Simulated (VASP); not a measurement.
# The cost of calculations on Mg7CdO8

The system is a periodic cell of composition Mg7CdO8. A run at the HSE06 level (64 atoms, 1×1×1 k mesh) needed 19 min in VASP, with 1 MPI rank on a virtual AMD Turin.

Cell: 64 atoms, space group P1, edges of 8.588 Å, angles of 90°, 9.90 Å³ per atom. Single points with forces and stress, run with VASP 6.6.1. Settings: plane waves to 520 eV with PAW (Cd, Mg, O); no spin polarisation.

| Method | k mesh | Gap (eV) | Pressure (GPa) | Largest force (eV/Å) | Wall time | Hardware | Notes |
| --- | --- | --- | --- | --- | --- | --- | --- |
| PBEsol | 1×1×1 shifted | 3.71 | −0.1 | 0.132 | 13 min | 1 MPI rank, AMD EPYC 7R13 (Zen 3) | symmetry off |
| HSE06 | 1×1×1 | 4.40 | −1.1 | 0.144 | 19 min | 1 MPI rank, virtual AMD Turin | PRECFOCK = Fast |

No cost ratio is given, since the runs differ in hardware and settings. The time of HSE06 includes a first step with PBE, which took 4.0 min. A busy host probably lengthened the run of HSE06.

Each step of the HSE06 run was launched with `mpirun -np 1 vasp_gam > vasp.out`.

Times are wall-clock times, each measured once on a host shared with other jobs, which makes it rough. Gaps are read on the k mesh, which can miss the band edges. The 1×1×1 mesh is coarse, and a denser one would cost more. The results hold for the settings shown, and need not be converged.
